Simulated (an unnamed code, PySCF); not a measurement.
Timings for C5H7F: PBE, CCSD(T) and more

C5H7F (SMILES FC1C=CCC1) has 13 atoms, and is taken here as neutral and with spin multiplicity 1. A run at the CCSD(T)/def2-TZVPP level (284 basis functions) finished in 11 min in the unnamed code, on 4 threads of an AMD EPYC 7571.

Neighbour distances: C–F 1.40 Å, C–C 1.33 to 1.54 Å, C–H 1.08 to 1.10 Å. Single points, computed with the unnamed code. Hardware for each run: 4 threads of an AMD EPYC 7571.

Method      Basis                       Energy (hartree)  Correlation energy (hartree)  HOMO–LUMO gap (eV)  Dipole (D)  Wall time  Notes
BLYP-D4     def2-TZVPP (284 functions)  −294.59486        –                             5.36                –           5.0 s
revPBE-D4   def2-TZVPP (284 functions)  −294.62342        –                             5.41                –           5.5 s
B97M-V      def2-TZVPP (284 functions)  −294.65457        –                             5.90                –           20 s
r²SCAN-D4   def2-TZVPP (284 functions)  −294.52340        –                             5.81                2.00        11 s       also forces
HSE06-D4    def2-TZVPP (284 functions)  −294.34244        –                             6.78                –           8.0 s
PBE0-D4     def2-TZVPP (284 functions)  −294.35881        –                             7.56                –           7.5 s
r²SCANh-D4  def2-TZVPP (284 functions)  −294.51092        –                             6.62                –           12 s
PBE-QIDH    def2-TZVPP (284 functions)  −294.30909        –                             –                   –           17 s       6 frozen orbitals
MP2         def2-QZVPP (552 functions)  −294.10545        −1.14355                      –                   –           79 s       6 frozen orbitals
RPA@PBE     def2-TZVPP (284 functions)  −294.60294        −1.71391                      –                   –           16 s       6 frozen orbitals
CCSD(T)     def2-TZVPP (284 functions)  −294.10141        −1.15232                      –                   –           11 min     6 frozen orbitals

On like hardware and at like settings, PBE-QIDH/def2-TZVPP took about 3.4 times as long as BLYP-D4/def2-TZVPP, RPA@PBE/def2-TZVPP about 3.1 times and CCSD(T)/def2-TZVPP about 140 times. No ratio to BLYP-D4/def2-TZVPP is drawn for r²SCAN-D4/def2-TZVPP or MP2/def2-QZVPP, since the runs differ in settings.

Another geometry was used too. Neighbour distances: C–F 1.38 Å, C–C 1.34 to 1.54 Å, C–H 1.09 to 1.11 Å. NMR calculations, run with PySCF 2.14.0 (with in-house routines). Settings: pcSseg-1 (137 functions); density fitting. Hardware for each run: 1 thread of an Arm Neoverse V2.

Method  Mean C shielding (ppm)  Mean H shielding (ppm)  HOMO–LUMO gap (eV)
PBE     88.7                    27.34                   5.35
B3LYP   87.9                    27.60                   7.10

The CCSD(T)/def2-TZVPP run was launched with:
    dft run in.yaml --threads 4 --pin off --events-out ev --progress --plain --max-ram 10444MiB

Each time is the wall time of a single run on a host shared with other jobs, which makes it rough. The unnamed code was a development build of December 2026, and later builds may differ in speed. Unless noted, its times include a search for a lower state from other starts. Results belong to these settings; their convergence is not shown here.
